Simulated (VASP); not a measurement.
The cost of calculations on NaAlGeO4

The system is a periodic cell of composition NaAlGeO4. A run at the r²SCAN level (28 atoms, 7×2×3 k mesh) took 5.0 min in VASP, on one NVIDIA H100 GPU and 4 MPI ranks on an AMD EPYC 7R13 (Zen 3). Every run below took under ten minutes.

Cell: 28 atoms, space group Pmc2_1, edges of 2.879, 10.488 and 8.963 Å, angles of 90°, 9.67 Å³ per atom. Single points with forces, stress and field gradients, computed with VASP 6.6.1. Settings: a 7×2×3 k mesh; no spin polarisation.

Method  Basis                             Gap (eV)  Pressure (GPa)  Largest force (eV/Å)  Wall time  Hardware
PBE     PAW (Al, Ge_d, Na_pv, O), 520 eV  3.06      −0.1            0.075                 6.7 min    1 × NVIDIA H100 + 1 MPI rank, AMD EPYC 7R13 (Zen 3)
r²SCAN  PAW (Al, Ge_d, Na_pv, O), 580 eV  3.72      −8.2            0.391                 5.0 min    1 × NVIDIA H100 + 4 MPI ranks, AMD EPYC 7R13 (Zen 3)

No cost ratio is given, since the runs differ in hardware and settings. The time of r²SCAN includes a first step with PBE, which took 2.2 min.

Each step of the r²SCAN run was launched with:
    mpirun -np 4 vasp_std > vasp.out

Times are wall-clock times, each measured once on a host shared with other jobs, which makes it rough. Other jobs may have used the GPU too. Gaps are read on the k mesh, which can miss the band edges. The results hold for the settings shown, and need not be converged.
